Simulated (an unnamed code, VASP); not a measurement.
# The cost of calculations on NaCl

The system is a crystal of composition NaCl. A run at the G₀W₀@PBE level (2 atoms, 6×6×6 k mesh) needed 53 s in the unnamed code, on one NVIDIA H100 GPU and 2 threads of an AMD EPYC 7R13 (Zen 3).

Cell: 2 atoms, space group F-43m, edges of 4.366 Å, angles of 60°, 29.43 Å³ per atom. Single points, run with the unnamed code. Settings: no spin polarisation.

| Method | Basis | k mesh | Gap (eV) | Pressure (GPa) | Correlation energy (eV/atom) | Wall time | Hardware | Notes |
| --- | --- | --- | --- | --- | --- | --- | --- | --- |
| PBE | PAW, 420 eV | 6×6×6 | 4.94 | 0.7 | – | 0.63 s | 4 threads, Arm Neoverse V1 | also forces, stress and fields on a grid |
| r²SCAN | PAW, 500 eV | 6×6×6 | 5.55 | 0.0 | – | 1.6 s | 2 threads, Arm Neoverse V2 | also forces and stress |
| HF | PAW, 420 eV | 6×6×6 | 12.97 | 1.4 | – | 43 s | 2 threads, Arm Neoverse V1 | also forces, stress and bands on a path |
| HSE06 | PAW, 420 eV | 6×6×6 | 6.25 | 0.4 | – | 40 s | 2 threads, Arm Neoverse V1 | also forces, stress, bands on a path and fields on a grid |
| PBE0 | PAW, 420 eV | 6×6×6 | 6.99 | 0.4 | – | 39 s | 2 threads, Arm Neoverse V1 | also forces, stress, bands on a path and fields on a grid |
| RPA@PBE | norm-conserving potentials, 1197 eV | 4×4×4 | – | – | −10.650 | 2.0 min | 1 × NVIDIA H100 + 2 threads, AMD EPYC 7R13 (Zen 3) | response to 278 eV, extrapolated |
| G₀W₀@HSE06 | PAW, 420 eV | 6×6×6 | 8.64 | – | – | 89 s | 1 × NVIDIA H100 + 2 threads, AMD EPYC 7R13 (Zen 3) | 322 empty bands; screening to 180 eV; contour deformation |
| G₀W₀@PBE | PAW, 420 eV | 6×6×6 | 8.08 | – | – | 53 s | 1 × NVIDIA H100 + 2 threads, AMD EPYC 7R13 (Zen 3) | 626 empty bands; screening to 260 eV; contour deformation |
| G₀W₀@PBE0 | PAW, 420 eV | 6×6×6 | 8.87 | – | – | 45 s | 1 × NVIDIA H100 + 2 threads, AMD EPYC 7R13 (Zen 3) | 322 empty bands; screening to 180 eV; contour deformation |

No ratio to PBE is drawn for the higher levels, since the runs differ in hardware and settings. The gap is 1.31 eV wider with HSE06 than with PBE. The 8.64 eV of G₀W₀@HSE06 is a quasiparticle gap; its starting point has 6.25 eV.

Starting cell: 2 atoms, space group F-43m, edges of 4.422 Å, angles of 60°, 30.56 Å³ per atom. Relaxations of cell and atoms, run with VASP 6.6.1. Settings: plane waves to 600 eV with PAW (Cl, Na_pv); a 6×6×6 k mesh; no spin polarisation.

| Method | Relaxed volume (Å³/atom) | Gap (eV) | Hardware |
| --- | --- | --- | --- |
| PBEsol | 29.46 | 4.84 | 1 MPI rank, AMD EPYC 7R13 (Zen 3) |
| r²SCAN | 29.24 | 5.58 | 1 MPI rank, virtual AMD Turin |

The cell relaxes to 29.24 Å³ per atom with r²SCAN, against 29.46 with PBEsol.

Starting cell: 2 atoms, space group F-43m, edges of 4.366 Å, angles of 60°, 29.43 Å³ per atom. Relaxation of cell and atoms, run with VASP 6.6.1. Settings: plane waves to 600 eV with PAW (Cl, Na_pv); a 4×4×4 k mesh; no spin polarisation; HSE06 with 1 MPI rank on a virtual AMD Turin. Result: relaxed volume 30.07 Å³/atom, gap 6.18 eV.

Each step of the HSE06 (VASP) run was launched with `mpirun -np 1 vasp_std > vasp.out`.

Each time is the wall time of a single run on a shared host, where other jobs can slow it. Other jobs may have used the GPU too. The times of the unnamed code are those of a development build of December 2026. Gaps are read on the k mesh, which can miss the band edges. The results hold for the settings shown, and need not be converged.
